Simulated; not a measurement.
# How long does PBE0 take for GeNH3OClF?

GeNH3OClF has 8 atoms, and is taken here with a charge of −1 and with spin multiplicity 2. A run at the PBE0/def2-TZVPD level (244 basis functions) took 51 s, on 1 thread of an AMD EPYC (Zen 3). Every run below took under a minute.

Neighbour distances include: Ge–Cl 2.16 Å, Ge–F 1.74 Å, Ge–O 1.77 Å, Ge–N 1.83 Å. Single point, computed with an electronic-structure code. Settings: def2-TZVPD (244 functions); unrestricted; no search from other starts. PBE0 took 51 s on 1 thread of an AMD EPYC (Zen 3). Result: energy −2768.42629 hartree.

Another geometry was used too. Neighbour distances include: Ge–Cl 2.18 Å, Ge–F 1.67 Å, Ge–O 1.76 Å, Ge–N 1.75 Å. The geometry need not be a minimum. Single point with forces, computed with an electronic-structure code. Settings: x2c-TZVPPall (225 functions); restricted open-shell. r²SCAN50 took 20 s on 4 threads of an Arm Neoverse V1. Result: energy −2792.12580 hartree.

The PBE0/def2-TZVPD run was launched with `dft run input.yaml --threads 1 --pin off --max-ram 2610MiB --events-out events.jsonl --progress --plain --runs-dir runs`.

Each time is the wall time of a single run on a host shared with other jobs, which makes it rough. The program was a development build of December 2026, and later builds may differ in speed. Unless noted, its times include a search for a lower state from other starts. Results belong to these settings; their convergence is not shown here.
